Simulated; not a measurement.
BSiH3ClF: results and run times by method

BSiH3ClF has 7 atoms, and is taken here as neutral and with spin multiplicity 1. A run at the CCSD(T)/def2-TZVPP level (188 basis functions) finished in 53 s, on 2 threads of an Arm Neoverse V2. Every run below took under a minute.

Neighbour distances include: B–Si 1.82 Å, B–F 1.32 Å, Cl–H 1.28 Å, Si–H 1.67 to 1.68 Å. No bond of normal length joins BSiH2F and HCl, which come within 2.23 Å. Single points, computed with an electronic-structure code. Settings: def2-TZVPP (188 functions). Hardware for each run: 2 threads of an Arm Neoverse V2.

Method     Energy (hartree)  Correlation energy (hartree)  HOMO–LUMO gap (eV)  Wall time  Notes
PBE-D4     −875.77448        –                             –                   1.9 s
r²SCAN-D4  −876.12656        –                             –                   4.1 s
B3LYP-D4   −876.29233        –                             –                   2.5 s
PBE0-D4    −875.84006        –                             5.88                2.9 s
ωB97M-V    −876.15773        –                             –                   9.5 s
CCSD(T)    −875.08795        −0.74823                      –                   53 s       12 frozen orbitals

With matching settings and hardware, r²SCAN-D4 took about 2.1 times as long as PBE-D4, ωB97M-V about 4.9 times and CCSD(T) about 27 times.

The CCSD(T) run was launched with:
    dft run in.yaml --threads 2 --pin off --events-out ev --progress --plain --max-ram 4352MiB

Each time is the wall time of a single run on a host shared with other jobs, which makes it rough. The times of the program are those of a development build of December 2026. Unless noted, its times include a search for a lower state from other starts. Results belong to these settings; their convergence is not shown here.
